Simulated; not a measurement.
# How long does r²SCAN take for CHBCu?

CHBCu (SMILES [B+]1[CH+][Cu-]1) has 4 atoms, and is taken here with a charge of +1 and with spin multiplicity 1. A run at the r²SCAN-D4/def2-SVP level (64 basis functions) needed 0.78 s, on 2 threads of an Intel Xeon 6975P-C (Granite Rapids).

Neighbour distances: Cu–C 2.03 Å, Cu–B 2.04 Å, B–C 1.33 Å, C–H 1.07 Å. Single points, computed with an electronic-structure code. Each one ran with 2 threads of an Intel Xeon 6975P-C (Granite Rapids).

| Method | Basis | Energy (hartree) | HOMO–LUMO gap (eV) | Wall time | Notes |
| --- | --- | --- | --- | --- | --- |
| r²SCAN-D4 | def2-SVP (64 functions) | −1703.25190 | 0.02 | 0.78 s | no search from other starts |
| HF | STO-3G (29 functions) | −1682.23800 | – | 0.42 s |  |

No cost ratio is given, since the runs differ in settings.

The r²SCAN-D4/def2-SVP run was launched with `dft run input.yaml --threads 2 --pin off --max-ram 4350MiB --events-out events.jsonl --progress --plain --runs-dir runs`.

Times are wall-clock times, each measured once on a host shared with other jobs, which makes it rough. The times of the program are those of a development build of December 2026. Unless noted, its times include a search for a lower state from other starts. The results hold for the settings shown, and need not be converged.
